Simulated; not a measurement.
# LiGe4N3 at 2 levels of theory: results, times and hardware

The system is a crystal of composition LiGe4N3. A run at the r²SCAN level (8 atoms, 12×12×12 k mesh) took 94 s, on 1 thread of an Intel Xeon at 2.7 GHz. Every run below took under five minutes.

Cell: 8 atoms, space group R-3m, edges of 12.975 Å, angles of 13.5°, 13.01 Å³ per atom. Single points with forces and stress, computed with an electronic-structure code. Settings: a 12×12×12 k mesh; no spin polarisation. Each one ran with 1 thread of an Intel Xeon at 2.7 GHz.

| Method | Basis | Gap (eV) | Pressure (GPa) | Largest force (eV/Å) | Wall time | Notes |
| --- | --- | --- | --- | --- | --- | --- |
| PBE | PAW, 420 eV | none | 0.0 | 0.008 | 3.7 min | also bands on a path, DOS, Bader charges, populations and fields on a grid |
| r²SCAN | PAW, 500 eV | none | −3.6 | 0.452 | 94 s |  |

No ratio is drawn from the two times, since the runs differ in settings.

The r²SCAN run was launched with `dft run input.yaml --threads 1 --pin off --max-ram 2560MiB --backend cpu --events-out ev --progress --plain --runs-dir out`.

Each time is the wall time of a single run on a shared host, where other jobs can slow it. The times of the program are those of a development build of December 2026. Results belong to these settings; their convergence is not shown here.
